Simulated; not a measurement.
# Rb2As3 at 2 levels of theory: results, times and hardware

The system is a crystal of composition Rb2As3. A relaxation of cell and atoms at the r²SCAN level (10 atoms, 6×6×6 k mesh) took 10 min, on 1 thread of an Arm Neoverse V1.

Starting cell: 10 atoms, space group Fmmm, edges of 9.187, 8.914 and 6.855 Å, angles of 69.9°, 65.7° and 44.5°, 35.72 Å³ per atom. Relaxations of cell and atoms, computed with an electronic-structure code. Settings: a 6×6×6 k mesh; no spin polarisation. Each one ran with 1 thread of an Arm Neoverse V1.

| Method | Basis | Relaxed volume (Å³/atom) | Gap (eV) | Wall time |
| --- | --- | --- | --- | --- |
| PBE | PAW, 420 eV | 37.12 | 0.43 | 7.1 min |
| r²SCAN | PAW, 500 eV | 35.74 | 0.68 | 10 min |

No ratio is drawn from the two times, since the runs differ in settings.

The r²SCAN run was launched with `dft run input.yaml --threads 1 --pin off --max-ram 2560MiB --backend cpu --events-out ev --progress --plain --runs-dir out`.

Times are wall-clock times, each measured once on a shared host, where other jobs can slow it. The times of the program are those of a development build of December 2026. Gaps are read on the k mesh, which can miss the band edges. The results hold for the settings shown, and need not be converged.
